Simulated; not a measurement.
# The cost of calculations on GaBr6

GaBr6 has 7 atoms, and is taken here with a charge of −3 and with spin multiplicity 3, which need not be its ground state. A run at the r²SCAN-D4/def2-SVP level (224 basis functions) needed 32 s, on 4 threads of an Intel Xeon at 2.7 GHz, building on an earlier run. Every run below took under a minute.

Neighbour distances: Ga–Br 2.64 Å. Single points, run with an electronic-structure code. Settings: def2-SVP (224 functions); unrestricted; no search from other starts. Each one ran with 4 threads of an Intel Xeon at 2.7 GHz.
- PBE-D4: 18 s; energy −17365.10835 hartree
- r²SCAN-D4 (started from an earlier run): 32 s; energy −17367.67259 hartree

No cost ratio is given, since the runs differ in settings. The highest filled level lies above zero in at least one run, where the extra charge is then held only by the finite basis.

The r²SCAN-D4 run was launched with `dft run in.yaml --threads 4 --pin off --events-out ev --progress --plain --max-ram 4787MiB`.

Each time is the wall time of a single run on a host shared with other jobs, which makes it rough. The program was a development build of December 2026, and later builds may differ in speed. Results belong to these settings; their convergence is not shown here.
